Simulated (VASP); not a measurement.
# Timings for NbAl2N3: PBE and r²SCAN

The system is a crystal of composition NbAl2N3. A run at the r²SCAN level (6 atoms, 12×12×12 k mesh) took 45 min in VASP, with 1 MPI rank on an Intel Xeon.

Cell: 6 atoms, space group Immm, edges of 5.270 Å, angles of 148.1°, 132.4° and 58.4°, 9.43 Å³ per atom. Single points with forces and stress, run with VASP 6.6.1. Settings: a 12×12×12 k mesh; no spin polarisation.
- PBE (plane waves to 600 eV with PAW (Al, N, Nb_sv)): 11 min with 1 MPI rank on an AMD EPYC (Zen 5); no gap, pressure −0.5 GPa, largest force 0.012 eV/Å
- r²SCAN (plane waves to 660 eV with PAW (Al, N, Nb_sv)): 45 min with 1 MPI rank on an Intel Xeon; no gap, pressure −4.9 GPa, largest force 0.175 eV/Å

No cost ratio is given, since the runs differ in hardware and settings. The time of r²SCAN includes a first step with PBE, which took 12 min.

Each step of the r²SCAN run was launched with `mpirun -np 1 vasp_std > vasp.out`.

Each time is the wall time of a single run on a host shared with other jobs, which makes it rough. Results belong to these settings; their convergence is not shown here.
